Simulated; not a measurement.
# The cost of calculations on GeSiHF2

GeSiHF2 (SMILES F[Si][GeH][F]) has 5 atoms, and is taken here as neutral and with spin multiplicity 2. A run at the r²SCAN-D4/def2-SVP level (83 basis functions) needed 2.6 s, on 1 thread of an Intel Xeon 6975P-C (Granite Rapids).

Neighbour distances: Ge–Si 2.50 Å, Ge–F 1.89 Å, Si–F 1.63 Å, Ge–H 1.66 Å. Single points, computed with an electronic-structure code. Settings: unrestricted. Hardware for each run: 1 thread of an Intel Xeon 6975P-C (Granite Rapids).
- r²SCAN-D4 (def2-SVP, 83 functions; no search from other starts): 2.6 s; energy −2566.15644 hartree
- HF (STO-3G, 38 functions): 0.87 s; energy −2533.91789 hartree

No ratio is drawn from the two times, since the runs differ in settings.

The r²SCAN-D4/def2-SVP run was launched with `dft run input.yaml --threads 1 --pin off --max-ram 2610MiB --events-out events.jsonl --progress --plain --runs-dir runs`.

Each time is the wall time of a single run on a host shared with other jobs, which makes it rough. The times of the program are those of a development build of December 2026. Unless noted, its times include a search for a lower state from other starts. Results belong to these settings; their convergence is not shown here.
